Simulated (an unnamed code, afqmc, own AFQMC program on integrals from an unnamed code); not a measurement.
# The cost of calculations on SiN

SiN has 2 atoms, and is taken here with a charge of +1 and with spin multiplicity 3, which need not be its ground state. A run at the CCSDT(Q)/cc-pVTZ level (64 basis functions) needed 49 s in the unnamed code, on 1 thread of an Arm Neoverse V2.

Neighbour distances: Si–N 1.89 Å. Single points, run with the unnamed code.

| Method | Basis | Energy (hartree) | Correlation energy (hartree) | Wall time | Hardware | Notes |
| --- | --- | --- | --- | --- | --- | --- |
| PBE | cc-pVTZ (64 functions) | −343.56547 | – | 2.5 s | 1 thread, Arm Neoverse V2 | unrestricted |
| r²SCAN | cc-pVTZ (64 functions) | −343.71394 | – | 8.5 s | 1 thread, Arm Neoverse V2 | unrestricted |
| HF | cc-pVTZ (64 functions) | −343.00253 | – | 1.5 s | 1 thread, Arm Neoverse V2 | unrestricted |
| B3LYP | cc-pVTZ (64 functions) | −343.79769 | – | 2.4 s | 1 thread, Arm Neoverse V2 | unrestricted |
| PBE0 | cc-pVTZ (64 functions) | −343.58934 | – | 2.3 s | 1 thread, Arm Neoverse V2 | unrestricted |
| ωB97M-V | cc-pVTZ (64 functions) | −343.75504 | – | 11 s | 1 thread, Arm Neoverse V2 | unrestricted |
| PBE-QIDH | cc-pVTZ (64 functions) | −343.48696 | – | 6.0 s | 1 thread, Arm Neoverse V2 | 6 frozen orbitals; unrestricted |
| MP2 | STO-3G (14 functions) | −339.10044 | −0.04170 | 0.18 s | 1 thread, Arm Neoverse V2 | 6 frozen orbitals; unrestricted; density fitting |
| RPA@PBE | cc-pVTZ (64 functions) | −343.36098 | −0.38431 | 3.8 s | 1 thread, Arm Neoverse V2 | 6 frozen orbitals; unrestricted |
| FIC-NEVPT4(SD)(6,7) | def2-SVP (32 functions) | −343.01300 | – | 1.4 s | 1 thread, Arm Neoverse V2 | frozen core; restricted open-shell |
| CCSD(T) | cc-pVTZ (64 functions) | −343.23158 | −0.22904 | 8.0 s | 1 thread, Arm Neoverse V2 | 6 frozen orbitals; unrestricted |
| CCSD(T) | def2-QZVPP (127 functions) | −343.25145 | −0.24117 | 20 s | 1 × NVIDIA H100 + 2 threads, AMD EPYC 7R13 (Zen 3) | 6 frozen orbitals; unrestricted |
| CCSDT | 6-31G (22 functions) | −343.03277 | −0.12137 | 2.3 s | 1 thread, Arm Neoverse V1 | 6 frozen orbitals; restricted open-shell |
| CCSDT(Q) | cc-pVTZ (64 functions) | −343.23360 | −0.23105 | 49 s | 1 thread, Arm Neoverse V2 | 6 frozen orbitals; unrestricted |
| CCSDTQ | 6-31G (22 functions) | −343.03317 | −0.11769 | 19 s | 1 thread, Arm Neoverse V2 | 6 frozen orbitals; unrestricted |
| full CI | 6-31G (22 functions) | −343.03315 | – | 6.5 s | 1 thread, Arm Neoverse V2 | 6 frozen orbitals; restricted open-shell |

No ratio to PBE/cc-pVTZ is drawn for the higher levels, because of different hardware or settings or searches for a lower state. CCSDT(Q)/cc-pVTZ lies 2.02 millihartree below CCSD(T)/cc-pVTZ.

Another geometry was used too. Neighbour distances: Si–N 1.79 Å. The geometry need not be a minimum. Single points, run with the unnamed code.

| Method | Basis | Energy (hartree) | Correlation energy (hartree) | Wall time | Hardware | Notes |
| --- | --- | --- | --- | --- | --- | --- |
| PBE | cc-pVTZ (64 functions) | −343.56635 | – | 2.1 s | 1 thread, Intel Xeon 6975P-C (Granite Rapids) | unrestricted |
| CCSDTQ | cc-pVDZ (32 functions) | −343.16857 | −0.18807 | 28 s | 1 × NVIDIA H100 + 2 threads, AMD EPYC 7R13 (Zen 3) | 6 frozen orbitals; unrestricted |
| full CI | cc-pVDZ (32 functions) | −343.16853 | – | 16 s | 1 × NVIDIA H100 + 2 threads, AMD EPYC 7R13 (Zen 3) | 6 frozen orbitals; restricted open-shell |

No ratio to PBE/cc-pVTZ is drawn for CCSDTQ/cc-pVDZ or full CI/cc-pVDZ, since the runs differ in hardware and settings.

Another geometry was used too. Neighbour distances: Si–N 1.56 Å. Single point, computed with afqmc (an in-house AFQMC program). Settings: cc-pVDZ (32 functions); unrestricted; 8 correlated electrons; integrals made beforehand. AFQMC/CISD (phaseless, with the CISD trial state; statistical error 0.50 millihartree) result: energy −343.14773 hartree.

The CCSDT(Q)/cc-pVTZ run was launched with `dft run in.yaml --threads 1 --pin off --events-out ev --progress --plain --max-ram 2393MiB`.

Times are wall-clock times, each measured once on a host shared with other jobs, which makes it rough. Other jobs may have used the GPU too. The times of the unnamed code are those of a development build of December 2026. Unless noted, its times include a search for a lower state from other starts. The results hold for the settings shown, and need not be converged.
